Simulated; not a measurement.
# HgZn3S4: results and run times by method

The system is a crystal of composition HgZn3S4. A run at the r²SCAN level (8 atoms, 6×6×6 k mesh) took 24 s, on 2 threads of an Arm Neoverse V1.

Cell: 8 atoms, space group P-43m, edges of 5.521 Å, angles of 90°, 21.03 Å³ per atom. Single points with forces, stress and bands on a path, computed with an electronic-structure code. Settings: a 6×6×6 k mesh; no spin polarisation. Each one ran with 2 threads of an Arm Neoverse V1.
- PBE (plane waves to 420 eV with PAW): 11 s; gap 1.30 eV, pressure 2.1 GPa
- r²SCAN (plane waves to 500 eV with PAW): 24 s; gap 1.73 eV, pressure 0.0 GPa

No ratio is drawn from the two times, since the runs differ in settings.

The r²SCAN run was launched with `dft run input.yaml --threads 2 --pin off --max-ram 3686MiB --backend cpu --events-out ev --progress --plain --runs-dir out`.

Each time is the wall time of a single run on a host shared with other jobs, which makes it rough. The program was a development build of December 2026, and later builds may differ in speed. Gaps are read on the k mesh, which can miss the band edges. Results belong to these settings; their convergence is not shown here.
